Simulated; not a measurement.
# How long does CCSD take for Ga2S?

Ga2S has 3 atoms, and is taken here as neutral and with spin multiplicity 3, which need not be its ground state. A run at the CCSD/cc-pVDZ level (72 basis functions) needed 24 s, on 1 thread of an Arm Neoverse V1. Every run below took under five minutes.

Neighbour distances: Ga–S 2.26 Å. Single points, computed with an electronic-structure code. Settings: cc-pVDZ (72 functions). Hardware for each run: 1 thread of an Arm Neoverse V1.

| Method | Energy (hartree) | Correlation energy (hartree) | Wall time | Notes |
| --- | --- | --- | --- | --- |
| PBE | −4247.07377 | – | 22 s | unrestricted |
| revPBE | −4247.47473 | – | 22 s | unrestricted |
| r²SCAN | −4247.76244 | – | 66 s | unrestricted |
| HF | −4243.95731 | – | 17 s | unrestricted |
| HSE06 | −4247.16427 | – | 39 s | unrestricted |
| PBE0 | −4247.17023 | – | 15 s | unrestricted |
| ωB97M-V | −4247.57969 | – | 73 s | unrestricted |
| B2PLYP | −4246.84194 | – | 24 s | 33 frozen orbitals; unrestricted |
| RPA@PBE | −4244.29053 | −0.40076 | 36 s | 33 frozen orbitals; unrestricted |
| CCSD | −4244.18745 | −0.23316 | 24 s | 33 frozen orbitals; restricted open-shell |

No ratio to PBE is drawn for the higher levels, because of different settings or searches for a lower state. The T1 diagnostic reaches 0.066, so coupled cluster is less dependable here than usual.

The CCSD run was launched with `dft run in.yaml --threads 1 --pin off --events-out ev --progress --plain --max-ram 2393MiB`.

Times are wall-clock times, each measured once on a shared host, where other jobs can slow it. The times of the program are those of a development build of December 2026. Unless noted, its times include a search for a lower state from other starts. The results hold for the settings shown, and need not be converged.
